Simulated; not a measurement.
# LiGeNH3F at 2 levels of theory: results, times and hardware

LiGeNH3F has 7 atoms, and is taken here as neutral and with spin multiplicity 1. A run at the r²SCAN-D4/def2-SVP level (84 basis functions) took 1.3 s, on 2 threads of an Arm Neoverse V2. Every run below took under ten seconds.

Neighbour distances include: Ge–F 1.87 Å, Ge–N 1.81 Å, Li–Ge 2.88 Å, Li–F 1.80 Å. Single points, run with an electronic-structure code. Each run used 2 threads of an Arm Neoverse V2.

| Method | Basis | Energy (hartree) | Wall time | Notes |
| --- | --- | --- | --- | --- |
| r²SCAN-D4 | def2-SVP (84 functions) | −2240.46474 | 1.3 s | no search from other starts |
| HF | STO-3G (36 functions) | −2212.64014 | 0.16 s |  |

No ratio is drawn from the two times, since the runs differ in settings.

The r²SCAN-D4/def2-SVP run was launched with `dft run input.yaml --threads 2 --pin off --max-ram 4350MiB --events-out events.jsonl --progress --plain --runs-dir runs`.

Each time is the wall time of a single run on a shared host, where other jobs can slow it. The program was a development build of December 2026, and later builds may differ in speed. Unless noted, its times include a search for a lower state from other starts. The results hold for the settings shown, and need not be converged.
